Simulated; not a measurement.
# What r²SCAN and CCSD(T) cost for C4H3N3S

C4H3N3S (SMILES Cc1nc(C#N)ns1) has 11 atoms, and is taken here as neutral and with spin multiplicity 1. A run at the CCSD(T)/def2-SVP level (131 basis functions) finished in 23 s, on 4 threads of an Arm Neoverse V1.

Neighbour distances include: N–S 1.66 Å, C–S 1.75 Å, C–N 1.16 to 1.37 Å, C–C 1.44 to 1.49 Å. Single points, run with an electronic-structure code. Each run used 4 threads of an Arm Neoverse V1.
- MP2 (def2-TZVPP, 301 functions; 12 frozen orbitals): 8.7 s; energy −715.57911 hartree, correlation energy −1.38171 hartree
- CCSD(T) (def2-SVP, 131 functions; 12 frozen orbitals): 23 s; energy −714.89593 hartree, correlation energy −1.20797 hartree

No ratio is drawn from the two times, since the runs differ in settings.

Another geometry was used too. Neighbour distances include: N–S 1.62 Å, C–S 1.76 Å, C–N 1.14 to 1.35 Å, C–C 1.41 to 1.47 Å. Single point, run with an electronic-structure code. Settings: def2-SVP (131 functions); no search from other starts. r²SCAN-D4 took 1.9 s on 4 threads of an Arm Neoverse V1. Result: energy −716.08284 hartree.

The CCSD(T)/def2-SVP run was launched with `dft run input.yaml --threads 4 --pin off --max-ram 7830MiB --events-out events.jsonl --progress --plain --runs-dir runs`.

Each time is the wall time of a single run on a shared host, where other jobs can slow it. The program was a development build of December 2026, and later builds may differ in speed. Unless noted, its times include a search for a lower state from other starts. Results belong to these settings; their convergence is not shown here.
